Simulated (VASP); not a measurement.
# The cost of calculations on CaC2

The system is a crystal of composition CaC2. A relaxation of cell and atoms at the r²SCAN level (3 atoms, 9×9×4 k mesh) needed 17 min in VASP, with 1 MPI rank on an AMD EPYC 7R13 (Zen 3).

Starting cell: 3 atoms, space group P-3m1, edges of 2.800, 2.800 and 4.194 Å, angles of 90°, 90° and 120°, 9.49 Å³ per atom. Relaxation of cell and atoms, run with VASP 6.6.1. Settings: plane waves to 600 eV with PAW (C, Ca_sv); an 18×18×10 k mesh; no spin polarisation. PBE took 13 min with 1 MPI rank on an Intel Xeon Platinum 8375C (Ice Lake). Result: relaxed volume 9.42 Å³/atom, no gap.

Starting cell: 3 atoms, space group P-3m1, edges of 3.350, 3.350 and 4.434 Å, angles of 90°, 90° and 120°, 14.36 Å³ per atom. Relaxation of cell and atoms, computed with VASP 6.6.1. Settings: plane waves to 660 eV with PAW (C, Ca_sv); a 9×9×4 k mesh; no spin polarisation. r²SCAN took 17 min with 1 MPI rank on an AMD EPYC 7R13 (Zen 3). Result: relaxed volume 9.56 Å³/atom, no gap.

The time of r²SCAN includes a first relaxation with PBE, which took 2.7 min.

Each step of the r²SCAN run was launched with `mpirun -np 1 vasp_std > vasp.out`.

Each time is the wall time of a single run on a host shared with other jobs, which makes it rough. The results hold for the settings shown, and need not be converged.
